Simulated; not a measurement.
# How long does B3LYP take for C10H20GeO2?

C10H20GeO2 has 33 atoms, and is taken here with a charge of −1 and with spin multiplicity 2. A run at the B3LYP/def2-mTZVPP level (374 basis functions) took 37 s, on 4 threads of an Arm Neoverse V2. Every run below took under a minute.

Neighbour distances include: Ge–O 1.78 to 1.79 Å, Ge–C 1.93 to 1.94 Å, C–O 1.42 to 1.43 Å, C–C 1.34 to 1.52 Å. Single points, computed with an electronic-structure code. Settings: unrestricted; no search from other starts. Hardware for each run: 4 threads of an Arm Neoverse V2.
- PBE-D4 (def2-SVP, 300 functions; started from an earlier run): 12 s; energy −2618.87171 hartree
- B3LYP (def2-mTZVPP, 374 functions; also forces): 37 s; energy −2620.76466 hartree
- PBE0-D4 (def2-SVP, 300 functions): 25 s; energy −2618.98668 hartree

No ratio to PBE-D4/def2-SVP is drawn for B3LYP/def2-mTZVPP or PBE0-D4/def2-SVP, since the runs differ in settings. The highest filled level lies above zero in at least one run, where the extra charge is then held only by the finite basis.

The B3LYP/def2-mTZVPP run was launched with `dft run in.yaml --threads 4 --pin off --events-out ev --progress --plain --max-ram 6963MiB`.

Each time is the wall time of a single run on a shared host, where other jobs can slow it. The program was a development build of December 2026, and later builds may differ in speed. Results belong to these settings; their convergence is not shown here.
